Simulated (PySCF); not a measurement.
# Timings for C6H8: ωB97X and PBE0

C6H8 (SMILES C=CC=C=CC) has 14 atoms, and is taken here as neutral and with spin multiplicity 1. An NMR calculation at the PBE0/pcSseg-1 level (142 basis functions) finished in 12 s in PySCF, on 1 thread of an Arm Neoverse V2. Every run below took under a minute.

Neighbour distances: C–C 1.30 to 1.50 Å, C–H 1.08 to 1.09 Å. NMR calculations, run with PySCF 2.14.0 (with in-house routines). Settings: pcSseg-1 (142 functions); density fitting. Hardware for each run: 1 thread of an Arm Neoverse V2.
- PBE0 (also field gradients): 12 s; mean C shielding 70.5 ppm, mean H shielding 27.44 ppm, HOMO–LUMO gap 6.02 eV
- ωB97X: 16 s; mean C shielding 73.3 ppm, mean H shielding 27.58 ppm, HOMO–LUMO gap 10.33 eV

No ratio is drawn from the two times, since the runs differ in settings.

Each time is the wall time of a single run on a shared host, where other jobs can slow it. The results hold for the settings shown, and need not be converged.
